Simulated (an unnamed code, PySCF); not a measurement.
How long does CCSD(T) take for C6H6S2?

C6H6S2 (SMILES Sc1cccc(S)c1) has 14 atoms, and is taken here as neutral and with spin multiplicity 1. A run at the CCSD(T)/def2-SVP level (150 basis functions) took 30 s in the unnamed code, on 4 threads of an Arm Neoverse V1.

Neighbour distances: C–S 1.77 Å, C–C 1.38 to 1.39 Å, S–H 1.33 Å, C–H 1.08 Å. NMR calculations with field gradients, computed with PySCF 2.14.0 (with in-house routines). Settings: density fitting.

Method  Basis                     Mean C shielding (ppm)  Mean H shielding (ppm)  HOMO–LUMO gap (eV)  Notes
BP86    pcSseg-1 (180 functions)  50.5                    25.63                   4.03                continuum solvent, tetrahydrofuran; also a triplet excitation
HSE06   IGLO-II (238 functions)   54.9                    26.30                   5.06
PBE0    pcSseg-1 (180 functions)  53.1                    25.88                   5.87                also fields on a grid

No ratio to BP86/pcSseg-1 is drawn for HSE06/IGLO-II or PBE0/pcSseg-1, since the runs differ in hardware and settings.

Another geometry was used too. Neighbour distances: C–S 1.78 Å, C–C 1.40 to 1.41 Å, S–H 1.36 Å, C–H 1.10 Å. Single points, computed with the unnamed code. Each run used 4 threads of an Arm Neoverse V1.

Method   Basis                       Energy (hartree)  Correlation energy (hartree)  Wall time  Notes
MP2      def2-TZVPP (354 functions)  −1027.15863       −1.30103                      12 s       16 frozen orbitals
CCSD(T)  def2-SVP (150 functions)    −1026.48374       −1.15253                      30 s       16 frozen orbitals

No cost ratio is given, since the runs differ in settings.

Neighbour distances: C–S 1.77 Å, C–C 1.38 to 1.39 Å, S–H 1.33 Å, C–H 1.08 Å. Single point, run with the unnamed code. Settings: def2-SVP (150 functions); no search from other starts. r²SCAN-D4 took 5.7 s on 2 threads of an Arm Neoverse V1. Result: energy −1028.02752 hartree, HOMO–LUMO gap 4.34 eV.

The CCSD(T)/def2-SVP run was launched with:
    dft run input.yaml --threads 4 --pin off --max-ram 7830MiB --events-out events.jsonl --progress --plain --runs-dir runs

Each time is the wall time of a single run on a host shared with other jobs, which makes it rough. The unnamed code was a development build of December 2026, and later builds may differ in speed. Unless noted, its times include a search for a lower state from other starts. Results belong to these settings; their convergence is not shown here.
